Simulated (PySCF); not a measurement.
# Timings for C7H14: ωB97X and PBE0

C7H14 (SMILES CCCC=C(C)C) has 21 atoms, and is taken here as neutral and with spin multiplicity 1. A TDDFT calculation at the PBE0/def2-SVPD level (252 basis functions) took 45 s in PySCF, on 1 thread of an Intel Xeon Platinum 8488C (Sapphire Rapids). Every run below took under a minute.

Neighbour distances: C–C 1.33 to 1.53 Å, C–H 1.08 to 1.09 Å. TDDFT calculations with polarisability, computed with PySCF 2.14.0 (with in-house routines). Settings: density fitting. Each one ran with 1 thread of an Intel Xeon Platinum 8488C (Sapphire Rapids).

| Method | Basis | Lowest singlet excitation (eV) | HOMO–LUMO gap (eV) | Wall time | Notes |
| --- | --- | --- | --- | --- | --- |
| PBE0 | def2-SVPD (252 functions) | 6.24 | 7.19 | 45 s | 6 singlets and 2 triplets |
| ωB97X | pcSseg-0 (91 functions) | 7.57 | 12.14 | 11 s | 3 singlets and 5 triplets |

No cost ratio is given, since the runs differ in settings.

Each time is the wall time of a single run on a shared host, where other jobs can slow it. Results belong to these settings; their convergence is not shown here.
